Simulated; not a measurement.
# How long does PBE0 take for C12H12NS2?

C12H12NS2 has 27 atoms, and is taken here with a charge of +2 and with spin multiplicity 2. A run at the PBE0-D4/def2-TZVP level (549 basis functions) needed 1.7 min, on 4 threads of an Intel Xeon at 2.7 GHz.

Neighbour distances: C–S 1.74 to 1.75 Å, C–N 1.37 to 1.47 Å, C–C 1.36 to 1.43 Å, C–H 1.10 to 1.11 Å. Single points, computed with an electronic-structure code. Settings: def2-TZVP (549 functions); unrestricted; no search from other starts. Each run used 4 threads of an Intel Xeon at 2.7 GHz.
- PBE-D4 (started from an earlier run): 22 s; energy −1314.28008 hartree
- PBE0-D4: 1.7 min; energy −1314.36876 hartree

No cost ratio is given, since the runs differ in settings.

The PBE0-D4 run was launched with `dft run in.yaml --threads 4 --pin off --events-out ev --progress --plain --max-ram 9574MiB`.

Times are wall-clock times, each measured once on a shared host, where other jobs can slow it. The program was a development build of December 2026, and later builds may differ in speed. The results hold for the settings shown, and need not be converged.
